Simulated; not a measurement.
# Timings for Al16SiN14: PBE, HSE06 and more

The system is a supercell of composition Al16SiN14 with a charge of +1 per cell. A run at the HSE06 level (31 atoms, 1×1×1 shifted k mesh) needed 15 s, on 8 threads of an Intel Xeon 6975P-C (Granite Rapids), building on an earlier run.

Cell: 31 atoms, edges of 6.260, 6.260 and 10.035 Å, angles of 90°, 90° and 120°, 10.98 Å³ per atom. Single points with forces, computed with an electronic-structure code. Settings: a 1×1×1 shifted k mesh; spin-polarised; total moment held. Hardware for each run: 8 threads of an Intel Xeon 6975P-C (Granite Rapids).
- LDA (plane waves to 420 eV with PAW (an earlier set)): 2.0 s; gap 0.54 eV, largest force 0.241 eV/Å, net moment 1.00 μB
- PBE (plane waves to 550 eV with PAW (an earlier set)): 2.8 s; gap 0.77 eV, largest force 0.025 eV/Å, net moment 1.00 μB
- r²SCAN (plane waves to 500 eV with PAW (an earlier set)): 3.9 s; gap 1.17 eV, largest force 0.248 eV/Å, net moment 1.00 μB
- HSE06 (plane waves to 420 eV with PAW (an earlier set); started from an earlier run; also populations, field gradients and analysis of states): 15 s; gap 1.74 eV, largest force 0.295 eV/Å, net moment 1.00 μB

No ratio to PBE is drawn for r²SCAN or HSE06, since the runs differ in settings. From LDA to HSE06 the gap goes from 0.54 to 1.74 eV. At one k point in this cell, the results of HSE06 may be off.

The HSE06 run was launched with `dft run input.yaml --threads 8 --pin off --max-ram 18841MiB --backend cpu --events-out ev --progress --plain --runs-dir out`.

Each time is the wall time of a single run on a host shared with other jobs, which makes it rough. The times of the program are those of a development build of December 2026. With spin, its times can include a search for a lower state. Gaps lie between the cell's highest filled and lowest empty level on the k mesh. The 1×1×1 mesh is coarse, and a denser one would cost more. Results belong to these settings; their convergence is not shown here.
